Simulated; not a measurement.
# Si9 at 3 levels of theory: results, times and hardware

Si9 has 9 atoms, and is taken here as neutral and with spin multiplicity 1. A run at the PBE0-D4/def2-TZVP level (333 basis functions) took 14 s, on 4 threads of an Arm Neoverse V2. Every run below took under a minute.

Neighbour distances: Si–Si 2.32 to 2.73 Å. Single points, run with an electronic-structure code. Settings: def2-TZVP (333 functions); no search from other starts. Each run used 4 threads of an Arm Neoverse V2.
- PBE-D4 (started from an earlier run): 6.0 s; energy −2604.21158 hartree, HOMO–LUMO gap 0.56 eV
- r²SCAN-D4 (started from an earlier run): 14 s; energy −2605.22826 hartree, HOMO–LUMO gap 0.65 eV
- PBE0-D4: 14 s; energy −2604.39876 hartree, HOMO–LUMO gap 1.72 eV

No ratio to PBE-D4 is drawn for r²SCAN-D4 or PBE0-D4, because of different settings or a start from an earlier run.

The PBE0-D4 run was launched with `dft run in.yaml --threads 4 --pin off --events-out ev --progress --plain --max-ram 6963MiB`.

Times are wall-clock times, each measured once on a shared host, where other jobs can slow it. The times of the program are those of a development build of December 2026. Results belong to these settings; their convergence is not shown here.
